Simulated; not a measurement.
How long does CCSD(T) take for CH6BClGeSi?

CH6BClGeSi has 11 atoms, and is taken here as neutral and with spin multiplicity 1. A run at the CCSD(T)/def2-TZVPP level (278 basis functions) needed 6.3 min, on 4 threads of an Arm Neoverse V1. Every run below took under ten minutes.

Neighbour distances include: Ge–Si 2.46 Å, Ge–C 2.07 Å, B–Ge 2.21 Å, C–Cl 1.75 Å. Single points, run with an electronic-structure code. Each one ran with 4 threads of an Arm Neoverse V1.

Method     Basis                       Energy (hartree)  Correlation energy (hartree)  HOMO–LUMO gap (eV)  Dipole (D)  Wall time  Notes
PBE-D4     def2-TZVPP (278 functions)  −2892.50979       –                             2.64                0.67        4.3 s      also forces
r²SCAN-D4  def2-TZVPP (278 functions)  −2893.14435       –                             2.94                0.62        9.0 s      also forces
PBE0-D4    def2-TZVPP (278 functions)  −2892.63802       –                             4.35                –           6.0 s
ωB97M-V    def2-TZVPP (278 functions)  −2893.04263       –                             8.09                0.64        22 s       also forces
ωB97X-V    def2-TZVPP (278 functions)  −2892.92266       –                             8.37                –           14 s
B2PLYP     def2-TZVPP (278 functions)  −2892.55550       –                             –                   –           11 s       21 frozen orbitals
MP2        def2-QZVPP (523 functions)  −2891.03619       −1.16928                      –                   –           55 s       21 frozen orbitals
CCSD(T)    def2-TZVPP (278 functions)  −2890.75255       −0.95154                      –                   –           6.3 min    21 frozen orbitals

On like hardware and at like settings, r²SCAN-D4/def2-TZVPP took about 2.1 times as long as PBE-D4/def2-TZVPP, and ωB97M-V/def2-TZVPP about 5.1 times. No ratio to PBE-D4/def2-TZVPP is drawn for the other higher levels, since the runs differ in settings.

The CCSD(T)/def2-TZVPP run was launched with:
    dft run in.yaml --threads 4 --pin off --events-out ev --progress --plain --max-ram 10444MiB

Each time is the wall time of a single run on a host shared with other jobs, which makes it rough. The program was a development build of December 2026, and later builds may differ in speed. Unless noted, its times include a search for a lower state from other starts. The results hold for the settings shown, and need not be converged.
